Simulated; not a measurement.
# YPt2Si2 at 3 levels of theory: results, times and hardware

The system is a crystal of composition YPt2Si2. A run at the r²SCAN level (10 atoms, 8×8×4 k mesh) took 3.8 min, on 2 threads of an Intel Xeon Platinum 8259CL (Cascade Lake). Every run below took under five minutes.

Cell: 10 atoms, space group P4/nmm, edges of 4.203, 4.203 and 9.864 Å, angles of 90°, 17.43 Å³ per atom. Single points with forces, stress, bands on a path, DOS, Bader charges and populations, run with an electronic-structure code. Settings: an 8×8×4 k mesh; no spin polarisation. Hardware for each run: 2 threads of an Intel Xeon Platinum 8259CL (Cascade Lake).

| Method | Basis | Gap (eV) | Pressure (GPa) | Largest force (eV/Å) | Wall time | Notes |
| --- | --- | --- | --- | --- | --- | --- |
| PBE | PAW, 420 eV | none | 0.0 | 0.002 | 2.5 min | also fields on a grid |
| PBEsol | PAW, 420 eV | none | −5.0 | 0.083 | 2.7 min | also fields on a grid |
| r²SCAN | PAW, 500 eV | none | −2.6 | 0.106 | 3.8 min |  |

No ratio to PBE is drawn for r²SCAN, since the runs differ in settings.

The r²SCAN run was launched with `dft run input.yaml --threads 2 --pin off --max-ram 5120MiB --backend cpu --events-out ev --progress --plain --runs-dir out`.

Each time is the wall time of a single run on a host shared with other jobs, which makes it rough. The program was a development build of December 2026, and later builds may differ in speed. The results hold for the settings shown, and need not be converged.
